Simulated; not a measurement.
# Ru2F6: results and run times by method

Ru2F6 has 8 atoms, and is taken here as neutral and with spin multiplicity 1. A run at the CCSD(T)/def2-SVP level (146 basis functions) finished in 49 s, on 4 threads of an AMD EPYC 9R45 (Zen 5), building on an earlier run. Every run below took under a minute.

Neighbour distances: Ru–Ru 2.46 Å, Ru–F 1.81 Å. Single points, computed with an electronic-structure code. Settings: no search from other starts; core potential; started from an earlier run. Each one ran with 4 threads of an AMD EPYC 9R45 (Zen 5).

| Method | Basis | Energy (hartree) | Correlation energy (hartree) | HOMO–LUMO gap (eV) | Wall time | Notes |
| --- | --- | --- | --- | --- | --- | --- |
| LDA | def2-TZVP (266 functions) | −785.13065 | – | 0.75 | 0.90 s |  |
| revPBE-D4 | def2-TZVP (266 functions) | −789.15865 | – | 0.90 | 1.3 s |  |
| B97M-V | def2-TZVP (266 functions) | −788.97500 | – | 1.58 | 4.3 s |  |
| r²SCAN-D4 | def2-TZVP (266 functions) | −789.05008 | – | 1.19 | 2.5 s |  |
| PBE0-D4 | def2-TZVP (266 functions) | −788.57338 | – | 3.66 | 2.5 s |  |
| MP2 | def2-TZVP (266 functions) | −787.57755 | −2.52983 | – | 5.5 s | 6 frozen orbitals |
| CCSD(T) | def2-SVP (146 functions) | −786.21154 | −1.97907 | – | 49 s | 6 frozen orbitals |

No ratio to LDA/def2-TZVP is drawn for the higher levels, because of different settings or a start from an earlier run.

The CCSD(T)/def2-SVP run was launched with `dft run in.yaml --threads 4 --pin off --events-out ev --progress --plain --max-ram 4787MiB`.

Each time is the wall time of a single run on a host shared with other jobs, which makes it rough. The program was a development build of December 2026, and later builds may differ in speed. Results belong to these settings; their convergence is not shown here.
